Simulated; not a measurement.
What PBE and RPA@PBE cost for C10H14Br2O4V

C10H14Br2O4V has 31 atoms, and is taken here with a charge of −1 and with spin multiplicity 1. A run at the RPA@PBE/def2-SVP level (361 basis functions) needed 28 s, on one NVIDIA H100 GPU and 2 threads of an AMD EPYC 7R13 (Zen 3), building on an earlier run. Every run below took under a minute.

Neighbour distances include: V–Br 2.56 Å, V–O 1.89 Å, C–O 1.29 Å, C–C 1.41 to 1.51 Å. Single points, run with an electronic-structure code. Settings: no search from other starts. Each one ran with one NVIDIA H100 GPU and 2 threads of an AMD EPYC 7R13 (Zen 3).

Method        Basis                      Energy (hartree)  Correlation energy (hartree)  HOMO–LUMO gap (eV)  Wall time  Notes
PBE-D4        def2-TZVP (659 functions)  −6781.53365       –                             0.41                7.0 s      density fitting; started from an earlier run
B97M-V        def2-TZVP (659 functions)  −6782.07596       –                             0.88                16 s       density fitting; started from an earlier run
r²SCAN-D4     def2-TZVP (659 functions)  −6782.89582       –                             0.68                8.1 s      density fitting; started from an earlier run
HF            6-31G (235 functions)      −6773.17862       –                             10.51               11 s
BHLYP-D4      def2-TZVP (659 functions)  −6782.84718       –                             5.62                12 s       density fitting; started from an earlier run
CAM-B3LYP-D4  def2-TZVP (659 functions)  −6783.28142       –                             5.41                11 s       density fitting; started from an earlier run
PBE0-D4       def2-TZVP (659 functions)  −6781.71055       –                             3.04                8.5 s      density fitting; started from an earlier run
MP2           def2-SVP (361 functions)   −6775.80797       −2.83571                      –                   25 s       37 frozen orbitals; started from an earlier run
RPA@PBE       def2-SVP (361 functions)   −6777.19531       −4.57468                      –                   28 s       37 frozen orbitals; started from an earlier run

No ratio to PBE-D4/def2-TZVP is drawn for the higher levels, because of different settings or a start from an earlier run. A busy host probably lengthened the run of HF/6-31G.

The RPA@PBE/def2-SVP run was launched with:
    dft run in.yaml --threads 2 --pin off --events-out ev --progress --plain --max-ram 32768MiB --backend cuda --devices 0, --max-vram 18GiB

Times are wall-clock times, each measured once on a host shared with other jobs, which makes it rough. Other jobs may have used the GPU too. The program was a development build of December 2026, and later builds may differ in speed. The results hold for the settings shown, and need not be converged.
